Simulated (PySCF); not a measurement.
# C2H5BF3: results and run times by method

C2H5BF3 (SMILES [BH3-]CC(F)(F)F) has 11 atoms, and is taken here with a charge of −1 and with spin multiplicity 1. An NMR calculation at the PBE0/pcSseg-1 level (127 basis functions) took 7.9 s in PySCF, on 1 thread of an Arm Neoverse V2. Every run below took under a minute.

Neighbour distances include: C–F 1.35 to 1.40 Å, C–C 1.47 Å, B–C 1.68 Å, C–H 1.09 Å. NMR calculations with field gradients, computed with PySCF 2.14.0 (with in-house routines). Settings: density fitting.

| Method | Basis | Mean C shielding (ppm) | Mean H shielding (ppm) | HOMO–LUMO gap (eV) | Wall time | Hardware |
| --- | --- | --- | --- | --- | --- | --- |
| B97-D | IGLO-III (260 functions) | 90.8 | 31.12 | 5.88 | 38 s | 1 thread, Arm Neoverse V1 |
| PBE0 | pcSseg-1 (127 functions) | 99.7 | 31.01 | 8.93 | 7.9 s | 1 thread, Arm Neoverse V2 |

No cost ratio is given, since the runs differ in hardware and settings.

Each time is the wall time of a single run on a host shared with other jobs, which makes it rough. Results belong to these settings; their convergence is not shown here.
